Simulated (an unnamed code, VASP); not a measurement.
# The cost of calculations on Na2ZnSe2

The system is a crystal of composition Na2ZnSe2. A relaxation of cell and atoms at the r²SCAN+rVV10 level (5 atoms, 6×6×4 k mesh) needed 38 min in VASP, with 1 MPI rank on an Intel Xeon.

Starting cell: 5 atoms, space group P-3m1, edges of 4.255, 4.255 and 6.966 Å, angles of 90°, 90° and 120°, 21.85 Å³ per atom. Relaxation of cell and atoms, computed with VASP 6.6.1. Settings: plane waves to 550 eV with PAW (Na_pv, Se, Zn); a 6×6×4 k mesh; no spin polarisation. r²SCAN+rVV10 took 38 min with 1 MPI rank on an Intel Xeon. Result: relaxed volume 21.82 Å³/atom, gap 1.37 eV.

The time of r²SCAN+rVV10 includes a first relaxation with PBE, which took 6.0 min.

Starting cell: 5 atoms, space group P-3m1, edges of 4.344, 4.344 and 7.201 Å, angles of 90°, 90° and 120°, 23.54 Å³ per atom. Relaxation of cell and atoms, computed with the unnamed code. Further output: fields on a grid. Settings: plane waves to 420 eV with PAW; a 6×6×4 k mesh; no spin polarisation; PBEsol. Result: relaxed volume 21.85 Å³/atom, gap 0.72 eV.

Each step of the r²SCAN+rVV10 run was launched with `mpirun -np 1 vasp_std > vasp.out`.

Times are wall-clock times, each measured once on a shared host, where other jobs can slow it. The unnamed code was a development build of December 2026. Gaps are read on the k mesh, which can miss the band edges. Results belong to these settings; their convergence is not shown here.
